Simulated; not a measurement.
BSiNH3F at 2 levels of theory: results, times and hardware

BSiNH3F (SMILES B[N][SiH+]F) has 7 atoms, and is taken here with a charge of +1 and with spin multiplicity 2. A run at the r²SCAN-D4/def2-SVP level (75 basis functions) needed 2.8 s, on 1 thread of an Intel Xeon 6975P-C (Granite Rapids). Every run below took under ten seconds.

Neighbour distances include: Si–F 1.57 Å, Si–N 1.65 Å, B–N 1.32 Å, Si–H 1.43 Å. Single points, computed with an electronic-structure code. Settings: unrestricted. Hardware for each run: 1 thread of an Intel Xeon 6975P-C (Granite Rapids).

Method     Basis                    Energy (hartree)  Wall time  Notes
r²SCAN-D4  def2-SVP (75 functions)  −470.09860        2.8 s      no search from other starts
HF         STO-3G (27 functions)    −463.28066        0.52 s

No ratio is drawn from the two times, since the runs differ in settings.

The r²SCAN-D4/def2-SVP run was launched with:
    dft run input.yaml --threads 1 --pin off --max-ram 2610MiB --events-out events.jsonl --progress --plain --runs-dir runs

Each time is the wall time of a single run on a host shared with other jobs, which makes it rough. The program was a development build of December 2026, and later builds may differ in speed. Unless noted, its times include a search for a lower state from other starts. Results belong to these settings; their convergence is not shown here.
